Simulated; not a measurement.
# How long does r²SCAN take for GaGeNH4O?

GaGeNH4O has 8 atoms, and is taken here as neutral and with spin multiplicity 1. A run at the r²SCAN-D4/def2-SVP level (112 basis functions) took 2.2 s, on 2 threads of an Intel Xeon Platinum 8259CL (Cascade Lake). Every run below took under ten seconds.

Neighbour distances include: Ge–O 2.24 Å, Ga–O 1.89 Å, Ge–N 1.85 Å, O–H 0.96 Å. No bond of normal length joins GaGeNH3O and H, which come within 1.91 Å. Single points, computed with an electronic-structure code. Each run used 2 threads of an Intel Xeon Platinum 8259CL (Cascade Lake).

| Method | Basis | Energy (hartree) | HOMO–LUMO gap (eV) | Wall time | Notes |
| --- | --- | --- | --- | --- | --- |
| r²SCAN-D4 | def2-SVP (112 functions) | −4133.57494 | 3.64 | 2.2 s | no search from other starts |
| HF | STO-3G (50 functions) | −4082.44566 | – | 2.9 s |  |

No ratio is drawn from the two times, since the runs differ in settings.

The r²SCAN-D4/def2-SVP run was launched with `dft run input.yaml --threads 2 --pin off --max-ram 4350MiB --events-out events.jsonl --progress --plain --runs-dir runs`.

Each time is the wall time of a single run on a host shared with other jobs, which makes it rough. The times of the program are those of a development build of December 2026. Unless noted, its times include a search for a lower state from other starts. Results belong to these settings; their convergence is not shown here.
